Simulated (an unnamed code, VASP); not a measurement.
# How long does HSE06 take for In8Ga8Sb8As8?

The system is an interface cell of composition In8Ga8Sb8As8. A run at the HSE06 level (32 atoms, 4×4×1 k mesh) needed 3.9 min in the unnamed code, on one NVIDIA H100 GPU and 4 threads of an AMD EPYC 7R13 (Zen 3).

Cell: 32 atoms, edges of 4.323, 4.323 and 48.628 Å, angles of 90°. Single points with forces, populations and analysis of states, run with the unnamed code. Settings: a 4×4×1 k mesh; no spin polarisation. Each run used one NVIDIA H100 GPU and 4 threads of an AMD EPYC 7R13 (Zen 3).
- r²SCAN (plane waves to 500 eV with PAW): 22 s; gap 0.04 eV, largest force 0.024 eV/Å
- HSE06 (plane waves to 420 eV with PAW): 3.9 min; gap 0.30 eV, largest force 0.073 eV/Å

No ratio is drawn from the two times, since the runs differ in settings.

Another structure of this composition: 32 atoms, edges of 4.269, 6.037 and 34.149 Å, angles of 90°. Single point with forces and stress, run with VASP 6.6.1. Settings: plane waves to 400 eV with PAW (As, Ga_d, In_d, Sb); a 6×6×1 k mesh; no spin polarisation. LDA result: gap 0.10 eV, largest force 0.017 eV/Å.

The HSE06 run was launched with `dft run in.yaml --threads 4 --pin off --max-ram 61750MiB --runs-dir r --events-out ev --progress --plain --backend cuda --devices 0, --max-vram 37GiB`.

Each time is the wall time of a single run on a host shared with other jobs, which makes it rough. Other jobs may have used the GPU too. The times of the unnamed code are those of a development build of December 2026. Gaps lie between the cell's highest filled and lowest empty level on the k mesh. The results hold for the settings shown, and need not be converged.
